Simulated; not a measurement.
The cost of calculations on C6H16Ge

C6H16Ge (SMILES C[CH2][GeH]([CH2]C)[CH2]C) has 23 atoms, and is taken here as neutral and with spin multiplicity 1. A run at the CCSD(T)/def2-TZVPP level (458 basis functions) finished in 29 s, on one NVIDIA H100 GPU and 4 threads of an AMD EPYC 7R13 (Zen 3). Every run below took under a minute.

Neighbour distances: Ge–C 1.97 Å, C–C 1.52 Å, Ge–H 1.55 Å, C–H 1.09 Å. Single points, computed with an electronic-structure code. Each one ran with one NVIDIA H100 GPU and 4 threads of an AMD EPYC 7R13 (Zen 3).

Method     Basis                       Energy (hartree)  Correlation energy (hartree)  HOMO–LUMO gap (eV)  Dipole (D)  Wall time  Notes
LDA        def2-TZVPP (458 functions)  −2309.91945       –                             6.40                –           4.5 s
BLYP-D4    def2-TZVPP (458 functions)  −2315.30640       –                             6.42                –           3.3 s
B97M-V     def2-TZVPP (458 functions)  −2314.99638       –                             6.93                –           4.3 s
r²SCAN-D4  def2-TZVPP (458 functions)  −2315.21710       –                             7.40                0.59        3.8 s      also forces
BHLYP-D4   def2-TZVPP (458 functions)  −2315.21831       –                             10.28               –           2.4 s
HSE06-D4   def2-TZVPP (458 functions)  −2314.81317       –                             7.75                –           3.2 s
PBE0-D4    def2-TZVPP (458 functions)  −2314.82972       –                             8.52                –           2.2 s
PBE-QIDH   def2-TZVPP (458 functions)  −2314.46221       –                             –                   –           3.0 s      15 frozen orbitals
MP2        def2-QZVPP (911 functions)  −2313.70440       −1.66586                      –                   –           8.0 s      15 frozen orbitals
RPA@PBE    def2-TZVPP (458 functions)  −2314.14199       −2.23783                      –                   –           2.8 s      15 frozen orbitals
CCSD(T)    def2-TZVPP (458 functions)  −2313.45359       −1.46753                      –                   –           29 s       15 frozen orbitals

No ratio to LDA/def2-TZVPP is drawn for the higher levels, because of different settings or a GPU on a shared host. A busy host probably lengthened the run of LDA/def2-TZVPP.

The CCSD(T)/def2-TZVPP run was launched with:
    dft run in.yaml --threads 4 --pin off --events-out ev --progress --plain --max-ram 46080MiB --backend cuda --devices 0, --max-vram 37GiB

Each time is the wall time of a single run on a shared host, where other jobs can slow it. Other jobs may have used the GPU too. The times of the program are those of a development build of December 2026. Unless noted, its times include a search for a lower state from other starts. Results belong to these settings; their convergence is not shown here.
